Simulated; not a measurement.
# W24CS47 at 3 levels of theory: results, times and hardware

The system is a supercell of composition W24CS47 with a charge of −2 per cell. A run at the HSE06 level (72 atoms, 1×1×1 shifted k mesh) needed 26 s, on one NVIDIA H100 GPU and 4 threads of an AMD EPYC 7R13 (Zen 3), building on an earlier run. Every run below took under a minute.

Cell: 72 atoms, edges of 10.833, 10.833 and 12.165 Å, angles of 90°, 90° and 120°, 17.17 Å³ per atom. Single points with forces, computed with an electronic-structure code. Settings: no spin polarisation. Hardware for each run: one NVIDIA H100 GPU and 4 threads of an AMD EPYC 7R13 (Zen 3).
- PBE (plane waves to 420 eV with PAW (an earlier set); 2×2×2 shifted mesh; started from an earlier run; also populations and analysis of states): 9.0 s; gap 0.52 eV, largest force 0.206 eV/Å
- r²SCAN (plane waves to 500 eV with PAW (an earlier set); 2×2×2 shifted mesh): 8.7 s; gap 0.60 eV, largest force 0.443 eV/Å
- HSE06 (plane waves to 420 eV with PAW (an earlier set); 1×1×1 shifted mesh; started from an earlier run; also populations and analysis of states): 26 s; gap 1.28 eV, largest force 0.521 eV/Å

No ratio to PBE is drawn for r²SCAN or HSE06, since the runs differ in settings.

Times are wall-clock times, each measured once on a shared host, where other jobs can slow it. Other jobs may have used the GPU too. The program was a development build of December 2026, and later builds may differ in speed. Gaps lie between the cell's highest filled and lowest empty level on the k mesh. The results hold for the settings shown, and need not be converged.
